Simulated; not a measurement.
# Si3NH6F: results and run times by method

Si3NH6F (SMILES N[SiH]1[SiH2][SiH]1F) has 11 atoms, and is taken here as neutral and with spin multiplicity 1. A run at the CCSD(T)/def2-TZVPP level (272 basis functions) finished in 2.5 min, on 4 threads of an Arm Neoverse V2. Every run below took under five minutes.

Neighbour distances include: Si–Si 2.28 to 2.41 Å, Si–F 1.60 Å, Si–N 1.71 Å, Si–H 1.49 Å. Single points, run with an electronic-structure code. Each one ran with 4 threads of an Arm Neoverse V2.

| Method | Basis | Energy (hartree) | Correlation energy (hartree) | HOMO–LUMO gap (eV) | Dipole (D) | Wall time | Notes |
| --- | --- | --- | --- | --- | --- | --- | --- |
| LDA | def2-TZVPP (272 functions) | −1022.24306 | – | 3.24 | – | 1.4 s |  |
| BLYP-D4 | def2-TZVPP (272 functions) | −1026.80556 | – | 3.36 | – | 2.3 s |  |
| B97M-V | def2-TZVPP (272 functions) | −1026.56624 | – | 3.65 | – | 9.0 s |  |
| r²SCAN-D4 | def2-TZVPP (272 functions) | −1026.68061 | – | 3.66 | 3.00 | 4.7 s | also forces |
| HSE06-D4 | def2-TZVPP (272 functions) | −1026.28453 | – | 4.36 | – | 3.5 s |  |
| PBE0-D4 | def2-TZVPP (272 functions) | −1026.31181 | – | 5.12 | – | 3.3 s |  |
| r²SCANh-D4 | def2-TZVPP (272 functions) | −1026.66674 | – | 4.33 | – | 5.5 s |  |
| PBE-QIDH | def2-TZVPP (272 functions) | −1026.02386 | – | – | – | 6.0 s | 17 frozen orbitals |
| MP2 | def2-QZVPP (504 functions) | −1025.24132 | −0.89033 | – | – | 21 s | 17 frozen orbitals |
| RPA@PBE | def2-TZVPP (272 functions) | −1025.63548 | −1.39403 | – | – | 5.5 s | 17 frozen orbitals |
| CCSD(T) | def2-TZVPP (272 functions) | −1025.22477 | −0.90785 | – | – | 2.5 min | 17 frozen orbitals |

At the same numerical settings on the same kind of machine, PBE-QIDH/def2-TZVPP took about 4.3 times as long as LDA/def2-TZVPP, RPA@PBE/def2-TZVPP about 3.9 times and CCSD(T)/def2-TZVPP about 110 times. No ratio to LDA/def2-TZVPP is drawn for r²SCAN-D4/def2-TZVPP or MP2/def2-QZVPP, since the runs differ in settings.

The CCSD(T)/def2-TZVPP run was launched with `dft run in.yaml --threads 4 --pin off --events-out ev --progress --plain --max-ram 10444MiB`.

Times are wall-clock times, each measured once on a host shared with other jobs, which makes it rough. The times of the program are those of a development build of December 2026. Unless noted, its times include a search for a lower state from other starts. The results hold for the settings shown, and need not be converged.
